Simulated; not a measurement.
Timings for C6H16Ge: PBE, PBE0 and more

C6H16Ge has 23 atoms, and is taken here as neutral and with spin multiplicity 3, which need not be its ground state. A run at the PBE0-D4/def2-TZVP level (330 basis functions) needed 25 s, on one NVIDIA H100 GPU and 2 threads of an AMD EPYC 7R13 (Zen 3). Every run below took under a minute.

Neighbour distances: Ge–C 1.96 to 1.97 Å, C–C 1.53 Å, C–H 1.10 to 1.11 Å. Single points, computed with an electronic-structure code. Settings: def2-TZVP (330 functions); unrestricted; no search from other starts. Each one ran with one NVIDIA H100 GPU and 2 threads of an AMD EPYC 7R13 (Zen 3).

Method     Energy (hartree)  Wall time  Notes
PBE-D4     −2314.49204       12 s       started from an earlier run
r²SCAN-D4  −2314.97039       16 s       started from an earlier run
PBE0-D4    −2314.57581       25 s

No ratio to PBE-D4 is drawn for r²SCAN-D4 or PBE0-D4, because of different settings or a start from an earlier run.

The PBE0-D4 run was launched with:
    dft run in.yaml --threads 2 --pin off --events-out ev --progress --plain --max-ram 32768MiB --backend cuda --devices 0, --max-vram 18GiB

Times are wall-clock times, each measured once on a host shared with other jobs, which makes it rough. Other jobs may have used the GPU too. The program was a development build of December 2026, and later builds may differ in speed. Results belong to these settings; their convergence is not shown here.
